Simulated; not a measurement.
# What PBE and HSE06 cost for Ga4PN3

The system is a crystal of composition Ga4PN3. A run at the HSE06 level (8 atoms, 4×2×4 k mesh) finished in 43 s, on one NVIDIA H100 GPU and 2 threads of an AMD EPYC 7R13 (Zen 3). Every run below took under five minutes.

Cell: 8 atoms, space group Pmm2, edges of 3.346, 6.756 and 4.691 Å, angles of 90°, 13.26 Å³ per atom. Single points with forces and stress, run with an electronic-structure code. Settings: no spin polarisation.
- PBE (plane waves to 420 eV with PAW; 8×4×6 mesh; also bands on a path and fields on a grid): 20 s on 2 threads of an AMD EPYC 7R13 (Zen 3); no gap, pressure 4.8 GPa, largest force 0.086 eV/Å
- r²SCAN (plane waves to 500 eV with PAW; 6×4×4 mesh): 21 s on 2 threads of an Arm Neoverse V1; no gap, pressure 0.0 GPa, largest force 0.035 eV/Å
- HSE06 (plane waves to 420 eV with PAW; 4×2×4 mesh; also bands on a path and fields on a grid): 43 s on one NVIDIA H100 GPU and 2 threads of an AMD EPYC 7R13 (Zen 3); gap 0.48 eV, pressure 0.2 GPa, largest force 0.074 eV/Å

No ratio to PBE is drawn for r²SCAN or HSE06, since the runs differ in hardware and settings.

Starting cell: 8 atoms, space group Pmm2, edges of 3.380, 6.830 and 4.747 Å, angles of 90°, 13.70 Å³ per atom. Relaxation of cell and atoms, computed with an electronic-structure code. Settings: plane waves to 500 eV with PAW; an 8×4×6 k mesh; no spin polarisation. r²SCAN took 88 s on 2 threads of an AMD EPYC 7R13 (Zen 3). Result: relaxed volume 13.26 Å³/atom, no gap.

The r²SCAN (relaxation) run was launched with `dft run input.yaml --threads 2 --pin off --max-ram 20275MiB --backend cpu --events-out ev --progress --plain --runs-dir out`.

Each time is the wall time of a single run on a shared host, where other jobs can slow it. Other jobs may have used the GPU too. The times of the program are those of a development build of December 2026. Gaps are read on the k mesh, which can miss the band edges. Results belong to these settings; their convergence is not shown here.
